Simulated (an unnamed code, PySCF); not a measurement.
How long does CCSD(T) take for C5H12S?

C5H12S (SMILES CCCCSC) has 18 atoms, and is taken here as neutral and with spin multiplicity 1. A run at the CCSD(T)/def2-TZVPP level (365 basis functions) finished in 10 s in the unnamed code, on one NVIDIA H100 GPU and 2 threads of an AMD EPYC 7R13 (Zen 3).

Neighbour distances: C–S 1.80 to 1.81 Å, C–C 1.52 Å, C–H 1.09 to 1.10 Å. Single points, run with the unnamed code. Each run used one NVIDIA H100 GPU and 2 threads of an AMD EPYC 7R13 (Zen 3).

Method      Basis                       Energy (hartree)  Correlation energy (hartree)  HOMO–LUMO gap (eV)  Dipole (D)  Wall time  Notes
BLYP-D4     def2-TZVPP (365 functions)  −595.93705        –                             4.98                –           2.2 s
revPBE-D4   def2-TZVPP (365 functions)  −595.94600        –                             5.11                –           2.4 s
B97M-V      def2-TZVPP (365 functions)  −595.94406        –                             5.59                –           3.1 s
r²SCAN-D4   def2-TZVPP (365 functions)  −595.88680        –                             5.72                1.55        3.2 s      also forces
HSE06-D4    def2-TZVPP (365 functions)  −595.64364        –                             6.39                –           3.7 s
PBE0-D4     def2-TZVPP (365 functions)  −595.66487        –                             7.16                –           2.9 s
r²SCANh-D4  def2-TZVPP (365 functions)  −595.87972        –                             6.51                –           2.4 s
B2PLYP      def2-TZVPP (365 functions)  −595.71443        –                             –                   –           2.7 s      10 frozen orbitals
MP2         def2-QZVPP (715 functions)  −595.09818        −1.13396                      –                   –           4.8 s      10 frozen orbitals
RPA@PBE     def2-TZVPP (365 functions)  −595.68500        −1.80196                      –                   –           3.9 s      10 frozen orbitals
CCSD(T)     def2-TZVPP (365 functions)  −595.12532        −1.18184                      –                   –           10 s       10 frozen orbitals

No ratio to BLYP-D4/def2-TZVPP is drawn for the higher levels, because of different settings or a GPU on a shared host.

Another geometry was used too. Neighbour distances: C–S 1.82 to 1.83 Å, C–C 1.52 to 1.53 Å, C–H 1.08 to 1.09 Å. Single points, run with PySCF 2.14.0. Settings: 6-31G* (112 functions). Each run used 1 thread of an Intel Xeon at 2.7 GHz.

Method   Energy (hartree)  Correlation energy (hartree)  HOMO–LUMO gap (eV)  Dipole (D)  Notes
PBE      −595.45929        –                             5.40                1.69
r²SCAN   −595.76285        –                             5.92                1.75
B3LYP    −595.94662        –                             7.20                1.67
B2PLYP   −595.51138        –                             –                   –           10 frozen orbitals
CCSD(T)  −594.71267        −0.87852                      –                   –           10 frozen orbitals

The CCSD(T)/def2-TZVPP run was launched with:
    dft run in.yaml --threads 2 --pin off --events-out ev --progress --plain --max-ram 31744MiB --backend cuda --devices 0, --max-vram 18GiB

Each time is the wall time of a single run on a shared host, where other jobs can slow it. Other jobs may have used the GPU too. The times of the unnamed code are those of a development build of December 2026. Unless noted, its times include a search for a lower state from other starts. Results belong to these settings; their convergence is not shown here.
